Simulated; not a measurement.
# What r²SCAN and CCSD(T) cost for C4H6O2Se

C4H6O2Se (SMILES C[Se]C=CC(=O)O) has 13 atoms, and is taken here as neutral and with spin multiplicity 1. A run at the CCSD(T)/def2-SVP level (146 basis functions) took 34 s, on 4 threads of an Arm Neoverse V2. Every run below took under a minute.

Neighbour distances include: C–Se 1.87 to 1.94 Å, C–O 1.21 to 1.34 Å, C–C 1.34 to 1.47 Å, O–H 0.97 Å. Single points, computed with an electronic-structure code. Each run used 4 threads of an Arm Neoverse V2.

| Method | Basis | Energy (hartree) | Correlation energy (hartree) | HOMO–LUMO gap (eV) | Dipole (D) | Wall time | Notes |
| --- | --- | --- | --- | --- | --- | --- | --- |
| PBE0 | def2-SVPD (215 functions) | −2706.91153 | – | 5.03 | 2.00 | 5.7 s | also forces |
| MP2 | def2-TZVPP (318 functions) | −2706.04203 | −1.38582 | – | – | 8.1 s | 15 frozen orbitals |
| CCSD(T) | def2-SVP (146 functions) | −2705.20921 | −1.20968 | – | – | 34 s | 15 frozen orbitals |

No ratio to PBE0/def2-SVPD is drawn for MP2/def2-TZVPP or CCSD(T)/def2-SVP, since the runs differ in settings.

Another geometry was used too. Neighbour distances include: C–Se 1.87 to 1.96 Å, C–O 1.21 to 1.35 Å, C–C 1.34 to 1.46 Å, O–H 0.97 Å. Single point, computed with an electronic-structure code. Settings: def2-SVP (146 functions); no search from other starts. r²SCAN-D4 took 1.6 s on 4 threads of an Arm Neoverse V2. Result: energy −2707.34340 hartree.

The CCSD(T)/def2-SVP run was launched with `dft run input.yaml --threads 4 --pin off --max-ram 7830MiB --events-out events.jsonl --progress --plain --runs-dir runs`.

Each time is the wall time of a single run on a shared host, where other jobs can slow it. The program was a development build of December 2026, and later builds may differ in speed. Unless noted, its times include a search for a lower state from other starts. Results belong to these settings; their convergence is not shown here.
